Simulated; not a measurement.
# CFOSi: results and run times by method

CFOSi (SMILES [O-][Si]#CF) has 4 atoms, and is taken here with a charge of −1 and with spin multiplicity 1. A run at the r²SCAN-D4/def2-SVPD level (90 basis functions) finished in 3.3 s, on 2 threads of an AMD EPYC (Zen 3). Every run below took under ten seconds.

Neighbour distances: Si–O 1.53 Å, Si–C 1.73 Å, C–F 1.49 Å. Single points, computed with an electronic-structure code. Hardware for each run: 2 threads of an AMD EPYC (Zen 3).

| Method | Basis | Energy (hartree) | Wall time | Notes |
| --- | --- | --- | --- | --- |
| r²SCAN-D4 | def2-SVPD (90 functions) | −502.21786 | 3.3 s | no search from other starts |
| HF | STO-3G (24 functions) | −494.45102 | 0.68 s |  |

No cost ratio is given, since the runs differ in settings.

The r²SCAN-D4/def2-SVPD run was launched with `dft run input.yaml --threads 2 --pin off --max-ram 4350MiB --events-out events.jsonl --progress --plain --runs-dir runs`.

Each time is the wall time of a single run on a host shared with other jobs, which makes it rough. The program was a development build of December 2026, and later builds may differ in speed. Unless noted, its times include a search for a lower state from other starts. Results belong to these settings; their convergence is not shown here.
